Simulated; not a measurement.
What PBE and CCSD(T) cost for SiH3BrCl

SiH3BrCl (SMILES [Br-].[SiH3]Cl) has 6 atoms, and is taken here with a charge of −1 and with spin multiplicity 1. A run at the CCSD(T)/def2-TZVPPD level (207 basis functions) took 22 s, on 4 threads of an Arm Neoverse V2. Every run below took under a minute.

Neighbour distances: Si–Cl 2.09 Å, Si–H 1.48 to 1.52 Å. No bond of normal length joins Br and SiH3Cl, which come within 2.95 Å. Single points, computed with an electronic-structure code. Each run used 4 threads of an Arm Neoverse V2.

Method     Basis                        Energy (hartree)  Correlation energy (hartree)  Wall time  Notes
PBE-D4     def2-TZVPPD (207 functions)  −3325.07848       –                             1.4 s
revPBE-D4  def2-TZVPPD (207 functions)  −3325.45179       –                             1.6 s
B97M-V     def2-TZVPPD (207 functions)  −3325.15062       –                             6.5 s
r²SCAN-D4  def2-TZVPPD (207 functions)  −3325.73478       –                             3.4 s
HF         STO-3G (39 functions)        −3286.52424       –                             0.10 s
B3LYP-D4   def2-TZVPPD (207 functions)  −3325.88758       –                             2.6 s
HSE06-D4   def2-TZVPPD (207 functions)  −3325.22587       –                             2.7 s
ωB97M-V    def2-TZVPPD (207 functions)  −3325.61152       –                             7.5 s
B2PLYP     def2-TZVPPD (207 functions)  −3325.17044       –                             4.1 s      19 frozen orbitals
MP2        def2-QZVPPD (352 functions)  −3323.77420       −0.96884                      11 s       19 frozen orbitals
CCSD(T)    def2-TZVPPD (207 functions)  −3323.42083       −0.68564                      22 s       19 frozen orbitals

With matching settings and hardware, ωB97M-V/def2-TZVPPD took about 5.2 times as long as PBE-D4/def2-TZVPPD, B2PLYP/def2-TZVPPD about 2.8 times and CCSD(T)/def2-TZVPPD about 15 times. No ratio to PBE-D4/def2-TZVPPD is drawn for MP2/def2-QZVPPD, since the runs differ in settings.

The CCSD(T)/def2-TZVPPD run was launched with:
    dft run in.yaml --threads 4 --pin off --events-out ev --progress --plain --max-ram 9574MiB

Each time is the wall time of a single run on a host shared with other jobs, which makes it rough. The program was a development build of December 2026, and later builds may differ in speed. Unless noted, its times include a search for a lower state from other starts. The results hold for the settings shown, and need not be converged.
